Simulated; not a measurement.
# HfCu14: results and run times by method

The system is a supercell of composition HfCu14. A run at the r²SCAN level (15 atoms, 4×4×4 k mesh) needed 12 s, on one NVIDIA H100 GPU and 2 threads of an AMD EPYC 7R13 (Zen 3). Every run below took under a minute.

Cell: 15 atoms, edges of 6.288 Å, angles of 109.5°, 12.76 Å³ per atom. Single points with forces, run with an electronic-structure code. Settings: a 4×4×4 k mesh; no spin polarisation. Each one ran with one NVIDIA H100 GPU and 2 threads of an AMD EPYC 7R13 (Zen 3).

| Method | Basis | Gap (eV) | Largest force (eV/Å) | Wall time |
| --- | --- | --- | --- | --- |
| LDA | PAW (an earlier set), 420 eV | none | 0.154 | 14 s |
| PBEsol | PAW (an earlier set), 420 eV | none | 0.078 | 15 s |
| r²SCAN | PAW (an earlier set), 500 eV | none | 0.074 | 12 s |

No ratio to LDA is drawn for r²SCAN, since the runs differ in settings.

Times are wall-clock times, each measured once on a host shared with other jobs, which makes it rough. Other jobs may have used the GPU too. The times of the program are those of a development build of December 2026. Results belong to these settings; their convergence is not shown here.
